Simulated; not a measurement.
# Timings for Cd3Ga: PBE and r²SCAN

The system is a crystal of composition Cd3Ga. A relaxation of cell and atoms at the r²SCAN level (8 atoms, 8×8×8 k mesh) finished in 2.1 min, on 1 thread of an Intel Xeon 6975P-C (Granite Rapids).

Starting cell: 8 atoms, space group Pm-3n, edges of 5.555 Å, angles of 90°, 21.43 Å³ per atom. Relaxations of cell and atoms, computed with an electronic-structure code. Settings: an 8×8×8 k mesh; no spin polarisation.
- PBE (plane waves to 420 eV with PAW): 3.3 min on 1 thread of an Arm Neoverse V1; relaxed volume 22.78 Å³/atom, no gap
- r²SCAN (plane waves to 500 eV with PAW): 2.1 min on 1 thread of an Intel Xeon 6975P-C (Granite Rapids); relaxed volume 21.51 Å³/atom, no gap

No ratio is drawn from the two times, since the runs differ in hardware and settings.

The r²SCAN run was launched with `dft run input.yaml --threads 1 --pin off --max-ram 2560MiB --backend cpu --events-out ev --progress --plain --runs-dir out`.

Each time is the wall time of a single run on a shared host, where other jobs can slow it. The times of the program are those of a development build of December 2026. Results belong to these settings; their convergence is not shown here.
